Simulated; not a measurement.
# What ωB97M-V and PBE0-DH cost for C4H10Sn

C4H10Sn (SMILES C[CH2][Sn][CH2]C) has 15 atoms, and is taken here as neutral and with spin multiplicity 3, which need not be its ground state. A run at the PBE0-DH/def2-mTZVP level (142 basis functions) needed 68 s, on 2 threads of an AMD EPYC 7R13 (Zen 3). Every run below took under five minutes.

Neighbour distances: Sn–C 2.21 Å, C–C 1.52 Å, C–H 1.09 to 1.10 Å. Single points, computed with an electronic-structure code. Settings: unrestricted; core potential. Hardware for each run: 2 threads of an AMD EPYC 7R13 (Zen 3).
- ωB97M-V (def2-TZVP, 234 functions): 32 s; energy −372.57150 hartree
- PBE0-DH (def2-mTZVP, 142 functions; 8 frozen orbitals; also forces): 68 s; energy −372.40639 hartree

No ratio is drawn from the two times, since the runs differ in settings.

The PBE0-DH/def2-mTZVP run was launched with `dft run in.yaml --threads 2 --pin off --events-out ev --progress --plain --max-ram 20480MiB --backend cpu`.

Each time is the wall time of a single run on a host shared with other jobs, which makes it rough. The times of the program are those of a development build of December 2026. Unless noted, its times include a search for a lower state from other starts. Results belong to these settings; their convergence is not shown here.
